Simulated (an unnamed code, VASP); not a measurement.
# How long does r²SCAN take for NbPtSi?

The system is a crystal of composition NbPtSi. A relaxation of cell and atoms at the r²SCAN level (12 atoms, 5×7×4 k mesh) needed 80 s in the unnamed code, on 4 threads of an Intel Xeon Platinum 8488C (Sapphire Rapids).

Starting cell: 12 atoms, space group Pnma, edges of 6.411, 3.817 and 7.356 Å, angles of 90°, 15.00 Å³ per atom. Relaxation of cell and atoms, run with the unnamed code. Settings: plane waves to 500 eV with PAW (an earlier set); a 5×7×4 k mesh; no spin polarisation. r²SCAN took 80 s on 4 threads of an Intel Xeon Platinum 8488C (Sapphire Rapids). Result: relaxed volume 15.20 Å³/atom, no gap.

Another cell: 12 atoms, space group Pnma, edges of 6.406, 3.814 and 7.350 Å, angles of 90°, 14.96 Å³ per atom. Single point with forces and stress, run with VASP 6.6.1. Settings: plane waves to 520 eV with PAW (Nb_sv, Pt, Si); a 5×9×5 k mesh; no spin polarisation; PBEsol. Result: no gap, pressure 0.1 GPa, largest force 0.528 eV/Å.

The forces show that the atoms are well away from equilibrium. A busy host probably lengthened the run of PBEsol.

The r²SCAN run was launched with `dft run input.yaml --threads 4 --pin off --max-ram 10240MiB --backend cpu --events-out ev --progress --plain --runs-dir out`.

Times are wall-clock times, each measured once on a host shared with other jobs, which makes it rough. The unnamed code was a development build of December 2026, and later builds may differ in speed. The results hold for the settings shown, and need not be converged.
